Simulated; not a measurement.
# What PBE and r²SCAN cost for LaScO3

The system is a crystal of composition LaScO3. A run at the r²SCAN level (10 atoms, 6×6×6 k mesh) finished in 22 s, on 1 thread of an Intel Xeon 6975P-C (Granite Rapids).

Cell: 10 atoms, space group Imma, edges of 5.770 Å, angles of 120.2°, 89.6° and 120.2°, 13.54 Å³ per atom. Single points, computed with an electronic-structure code. Settings: a 6×6×6 k mesh; no spin polarisation. Each run used 1 thread of an Intel Xeon 6975P-C (Granite Rapids).
- PBE (plane waves to 420 eV with PAW; started from an earlier run; also bands on a path): 26 s; gap 3.92 eV
- r²SCAN (plane waves to 500 eV with PAW; also forces and stress): 22 s; gap 4.51 eV, pressure −2.5 GPa, largest force 0.090 eV/Å

No cost ratio is given, since the runs differ in settings.

The r²SCAN run was launched with `dft run input.yaml --threads 1 --pin off --max-ram 2560MiB --backend cpu --events-out ev --progress --plain --runs-dir out`.

Each time is the wall time of a single run on a host shared with other jobs, which makes it rough. The program was a development build of December 2026, and later builds may differ in speed. Gaps are read on the k mesh, which can miss the band edges. Results belong to these settings; their convergence is not shown here.
